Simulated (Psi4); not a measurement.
# What SVWN5 and B2GP-PLYP cost for HSO3

HSO3 has 5 atoms, and is taken here as neutral and with spin multiplicity 2. A run at the B2GP-PLYP/aug-cc-pwCVTZ level (275 basis functions) took 40 s in Psi4, on 1 thread of an AMD EPYC 7R43 (Zen 3). Every run below took under a minute.

Neighbour distances: S–O 1.46 Å, S–H 1.45 Å. Single points, computed with Psi4 1.11. Settings: unrestricted.

| Method | Basis | Energy (hartree) | Correlation energy (hartree) | Dipole (D) | Wall time | Hardware | Notes |
| --- | --- | --- | --- | --- | --- | --- | --- |
| SVWN5 | 6-311+G** (102 functions) | −621.46226 | – | 1.77 | 12 s | 1 thread, Intel Xeon 6975P-C (Granite Rapids) |  |
| HF | 6-311+G** (102 functions) | −622.52319 | – | 3.22 | 14 s | 1 thread, Intel Xeon Platinum 8488C (Sapphire Rapids) | also forces |
| B2GP-PLYP | aug-cc-pwCVTZ (275 functions) | −624.11104 | – | – | 40 s | 1 thread, AMD EPYC 7R43 (Zen 3) | 8 frozen orbitals; density fitting; density fitting for correlation |
| MP2 | 6-311+G** (102 functions) | −623.28832 | −0.76513 | – | 13 s | 1 thread, Intel Xeon Platinum 8488C (Sapphire Rapids) | 8 frozen orbitals |

No ratio to SVWN5/6-311+G** is drawn for B2GP-PLYP/aug-cc-pwCVTZ or MP2/6-311+G**, since the runs differ in hardware and settings.

The B2GP-PLYP/aug-cc-pwCVTZ run was launched with `psi4 --qcschema input.json -n 1 --memory 1600MB`.

Each time is the wall time of a single run on a host shared with other jobs, which makes it rough. Results belong to these settings; their convergence is not shown here.
